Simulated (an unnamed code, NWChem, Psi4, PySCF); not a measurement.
# The cost of calculations on C2H4O2

C2H4O2 has 8 atoms, and is taken here with a charge of −1 and with spin multiplicity 2.

Neighbour distances: C–O 1.20 to 1.35 Å, C–C 1.50 Å, O–H 0.97 Å, C–H 1.09 Å. Single points, computed with Psi4 1.11. Settings: 6-311+G** (112 functions); unrestricted.

| Method | Energy (hartree) | Correlation energy (hartree) | Wall time | Hardware | Notes |
| --- | --- | --- | --- | --- | --- |
| PBE | −228.86647 | – | 37 s | 1 thread, Intel Xeon 6975P-C (Granite Rapids) |  |
| r²SCAN | −228.99914 | – | 83 s | 1 thread, Intel Xeon 6975P-C (Granite Rapids) | also forces |
| HF | −227.76677 | – | 7.2 s | 1 thread, Intel Xeon 6975P-C (Granite Rapids) |  |
| B3LYP | −229.12606 | – | 47 s | 1 thread, Intel Xeon Platinum 8488C (Sapphire Rapids) |  |
| HSE06 | −228.88524 | – | 99 s | 1 thread, Intel Xeon Platinum 8488C (Sapphire Rapids) | also forces |
| PBE0 | −228.86375 | – | 58 s | 1 thread, Intel Xeon Platinum 8488C (Sapphire Rapids) | also forces |
| B2PLYP | −228.87500 | – | 2.4 min | 1 thread, Intel Xeon Platinum 8559C (Emerald Rapids) | 4 frozen orbitals; density fitting for correlation |
| MP2 | −228.46194 | −0.69517 | 13 s | 1 thread, Intel Xeon 6975P-C (Granite Rapids) | 4 frozen orbitals |
| MP3 | −228.47226 | −0.70549 | 46 s | 1 thread, Intel Xeon Platinum 8259CL (Cascade Lake) | 4 frozen orbitals |

No ratio to PBE is drawn for the higher levels, since the runs differ in hardware or settings. The highest filled level lies above zero in at least one run, where the extra charge is then held only by the finite basis.

The geometry is the same as above. Single points, computed with the unnamed code. Settings: 6-31G* (68 functions); unrestricted.

| Method | Energy (hartree) | Correlation energy (hartree) | Hardware | Notes |
| --- | --- | --- | --- | --- |
| B3LYP | −228.96335 | – | 1 thread, Arm Neoverse V2 |  |
| MP2 | −228.27351 | −0.60230 | 1 thread, Arm Neoverse V1 | 4 frozen orbitals |
| CCSD(T) | −228.31757 | −0.64635 | 1 thread, Arm Neoverse V1 | 4 frozen orbitals |

No ratio to B3LYP is drawn for MP2 or CCSD(T), since the runs differ in hardware and settings. The highest filled level lies above zero in at least one run, where the extra charge is then held only by the finite basis. MP2 gives 93 % of the correlation energy of CCSD(T).

The geometry is the same as above. Single points, run with PySCF 2.14.0. Settings: 6-311+G** (112 functions); unrestricted. Hardware for each run: 1 thread of an Arm Neoverse V1.

| Method | Energy (hartree) | Notes |
| --- | --- | --- |
| PBE | −228.86647 |  |
| r²SCAN | −228.99915 |  |
| PBE0 | −228.86375 |  |
| B2PLYP | −228.87500 | 4 frozen orbitals |

The highest filled level lies above zero in at least one run, where the extra charge is then held only by the finite basis.

The geometry is the same as above. Single points, run with NWChem 7.3.0. Settings: 6-311+G** (112 functions); unrestricted.

| Method | Energy (hartree) | Correlation energy (hartree) | Hardware | Notes |
| --- | --- | --- | --- | --- |
| PBE | −228.86647 | – | 1 thread, Intel Xeon Platinum 8375C (Ice Lake) |  |
| r²SCAN | −228.99917 | – | 1 thread, Intel Xeon Platinum 8259CL (Cascade Lake) |  |
| HF | −227.81718 | – | 1 thread, Intel Xeon Platinum 8375C (Ice Lake) |  |
| B3LYP | −229.12606 | – | 1 thread, Intel Xeon Platinum 8259CL (Cascade Lake) |  |
| B2PLYP | −228.91290 | – | 1 thread, AMD EPYC 9R45 (Zen 5) | 4 frozen orbitals |
| MP2 | −228.51512 | −0.69794 | 1 thread, Intel Xeon Platinum 8375C (Ice Lake) | 4 frozen orbitals |

The highest filled level lies above zero in at least one run, where the extra charge is then held only by the finite basis.

The CCSD(T)/6-31G* run was launched with `dft run job.yaml --threads 1 --pin off --max-ram 3480MiB --events-out events.jsonl --progress --plain --runs-dir runs`.

Each time is the wall time of a single run on a host shared with other jobs, which makes it rough. The results hold for the settings shown, and need not be converged.
